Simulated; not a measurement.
# What PBE and CCSD(T) cost for CH2GaS

CH2GaS has 5 atoms, and is taken here with a charge of +1 and with spin multiplicity 1. A run at the CCSD(T)/def2-TZVPP level (149 basis functions) needed 14 s, on 2 threads of an Arm Neoverse V2. Every run below took under a minute.

Neighbour distances: Ga–C 2.24 Å, C–S 1.55 Å, S–H 1.37 Å. Single points, run with an electronic-structure code. Settings: def2-TZVPP (149 functions). Each run used 2 threads of an Arm Neoverse V2.

| Method | Energy (hartree) | Correlation energy (hartree) | HOMO–LUMO gap (eV) | Wall time | Notes |
| --- | --- | --- | --- | --- | --- |
| PBE-D4 | −2361.45362 | – | – | 1.6 s |  |
| r²SCAN-D4 | −2361.88972 | – | – | 3.3 s |  |
| B3LYP-D4 | −2362.03603 | – | – | 2.2 s |  |
| PBE0-D4 | −2361.51628 | – | 3.91 | 2.1 s |  |
| ωB97M-V | −2361.81264 | – | – | 7.5 s |  |
| CCSD(T) | −2360.00136 | −0.56544 | – | 14 s | 15 frozen orbitals |

On like hardware and at like settings, r²SCAN-D4 took about 2.1 times as long as PBE-D4, ωB97M-V about 4.8 times and CCSD(T) about 8.7 times.

The CCSD(T) run was launched with `dft run in.yaml --threads 2 --pin off --events-out ev --progress --plain --max-ram 4352MiB`.

Each time is the wall time of a single run on a host shared with other jobs, which makes it rough. The program was a development build of December 2026, and later builds may differ in speed. Unless noted, its times include a search for a lower state from other starts. Results belong to these settings; their convergence is not shown here.
